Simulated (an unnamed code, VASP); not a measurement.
# How long does r²SCAN take for SrLa2S4?

The system is a crystal of composition SrLa2S4. A relaxation of cell and atoms at the r²SCAN+rVV10 level (7 atoms, 6×6×6 k mesh) finished in 2.5 min in the unnamed code, on 4 threads of an Arm Neoverse V1.

Starting cell: 7 atoms, space group R3m, edges of 12.288 Å, angles of 20.1°, 27.45 Å³ per atom. Relaxation of cell and atoms, run with the unnamed code. Settings: plane waves to 500 eV with PAW; a 6×6×6 k mesh; no spin polarisation. r²SCAN+rVV10 took 2.5 min on 4 threads of an Arm Neoverse V1. Result: relaxed volume 28.22 Å³/atom, gap 2.59 eV.

The cell is the same as at the start above. Single point with forces, stress and fields on a grid, computed with VASP 6.6.1. Settings: plane waves to 500 eV with PAW (La, S, Sr_sv); a 6×6×6 k mesh; no spin polarisation; PBEsol. Result: gap 2.13 eV, pressure 0.0 GPa, largest force 0.023 eV/Å.

The r²SCAN+rVV10 run was launched with `dft run input.yaml --threads 4 --pin off --max-ram 4608MiB --backend cpu --events-out ev --progress --plain --runs-dir out`.

Each time is the wall time of a single run on a host shared with other jobs, which makes it rough. The unnamed code was a development build of December 2026, and later builds may differ in speed. Gaps are read on the k mesh, which can miss the band edges. The results hold for the settings shown, and need not be converged.
